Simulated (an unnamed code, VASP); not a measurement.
# Rb2PtP2: PBEsol and r²SCAN

The system is a crystal of composition Rb2PtP2. A relaxation of cell and atoms at the r²SCAN+rVV10 level (10 atoms, 4×4×4 k mesh) took 52 s in the unnamed code, on 4 threads of an Intel Xeon Platinum 8488C (Sapphire Rapids).

Starting cell: 10 atoms, space group Cmcm, edges of 7.840, 7.840 and 6.100 Å, angles of 90°, 90° and 131.4°, 28.13 Å³ per atom. Relaxation of cell and atoms, computed with the unnamed code. Further output: fields on a grid. Settings: plane waves to 500 eV with PAW; a 4×4×4 k mesh; no spin polarisation. r²SCAN+rVV10 took 52 s on 4 threads of an Intel Xeon Platinum 8488C (Sapphire Rapids). Result: relaxed volume 28.19 Å³/atom, gap 0.85 eV.

The cell is the same as at the start above. Single point with forces and stress, computed with VASP 6.6.1. Settings: plane waves to 500 eV with PAW (P, Pt, Rb_sv); a 4×4×4 k mesh; no spin polarisation. PBEsol result: gap 0.67 eV, pressure 0.0 GPa, largest force 0.022 eV/Å.

The r²SCAN+rVV10 run was launched with `dft run input.yaml --threads 4 --pin off --max-ram 4608MiB --backend cpu --events-out ev --progress --plain --runs-dir out`.

Each time is the wall time of a single run on a host shared with other jobs, which makes it rough. The times of the unnamed code are those of a development build of December 2026. Gaps are read on the k mesh, which can miss the band edges. Results belong to these settings; their convergence is not shown here.
